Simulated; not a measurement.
# What PBE and MP2 cost for PtTe4

PtTe4 has 5 atoms, and is taken here as neutral and with spin multiplicity 1. A run at the MP2/def2-TZVP level (240 basis functions) finished in 32 s, on 4 threads of an Arm Neoverse V1, building on an earlier run.

Neighbour distances: Pt–Te 2.63 Å, Te–Te 2.70 Å. Single points, computed with an electronic-structure code. Settings: core potential. Each run used 4 threads of an Arm Neoverse V1.

| Method | Basis | Energy (hartree) | Correlation energy (hartree) | HOMO–LUMO gap (eV) | Wall time | Notes |
| --- | --- | --- | --- | --- | --- | --- |
| PBE-D4 | def2-TZVP (240 functions) | −1191.67296 | – | – | 4.9 s | no search from other starts; started from an earlier run; also forces |
| r²SCAN-D4 | def2-TZVP (240 functions) | −1192.09675 | – | – | 9.0 s | no search from other starts; started from an earlier run |
| HF | def2-TZVP (240 functions) | −1186.50739 | – | 3.46 | 26 s | no search from other starts; started from an earlier run |
| BHLYP-D4 | def2-TZVP (240 functions) | −1191.21038 | – | 1.14 | 13 s | no search from other starts; started from an earlier run |
| LC-ωPBE | def2-TZVP (240 functions) | −1191.70322 | – | 3.66 | 17 s | no search from other starts; started from an earlier run |
| PBE0-D4 | def2-TZVP (240 functions) | −1191.65237 | – | 0.32 | 11 s | no search from other starts; started from an earlier run |
| B2GP-PLYP | def2-mTZVP (180 functions) | −1189.92450 | – | – | 11 s | 16 frozen orbitals |
| MP2 | def2-TZVP (240 functions) | −1188.93798 | −2.43054 | – | 32 s | 16 frozen orbitals; no search from other starts; started from an earlier run |

No ratio to PBE-D4/def2-TZVP is drawn for the higher levels, since the runs differ in settings.

The MP2/def2-TZVP run was launched with `dft run in.yaml --threads 4 --pin off --events-out ev --progress --plain --max-ram 8704MiB`.

Times are wall-clock times, each measured once on a shared host, where other jobs can slow it. The program was a development build of December 2026, and later builds may differ in speed. Unless noted, its times include a search for a lower state from other starts. The results hold for the settings shown, and need not be converged.
